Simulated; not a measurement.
# NiHTe at 2 levels of theory: results, times and hardware

The system is a crystal of composition NiHTe. A run at the r²SCAN level (6 atoms, 10×10×4 k mesh) finished in 45 s, on 1 thread of an Intel Xeon at 2.5 GHz (Skylake/Cascade Lake). Every run below took under five minutes.

Cell: 6 atoms, space group P4/nmm, edges of 3.565, 3.565 and 7.293 Å, angles of 90°, 15.45 Å³ per atom. Single points with forces and stress, computed with an electronic-structure code. Settings: a 10×10×4 k mesh; no spin polarisation. Each run used 1 thread of an Intel Xeon at 2.5 GHz (Skylake/Cascade Lake).

| Method | Basis | Gap (eV) | Pressure (GPa) | Largest force (eV/Å) | Wall time | Notes |
| --- | --- | --- | --- | --- | --- | --- |
| PBE | PAW, 420 eV | none | 0.0 | 0.001 | 2.6 min | also bands on a path, DOS, Bader charges, populations and fields on a grid |
| r²SCAN | PAW, 500 eV | none | −2.2 | 0.315 | 45 s |  |

No cost ratio is given, since the runs differ in settings.

The r²SCAN run was launched with `dft run input.yaml --threads 1 --pin off --max-ram 2560MiB --backend cpu --events-out ev --progress --plain --runs-dir out`.

Each time is the wall time of a single run on a shared host, where other jobs can slow it. The times of the program are those of a development build of December 2026. The results hold for the settings shown, and need not be converged.
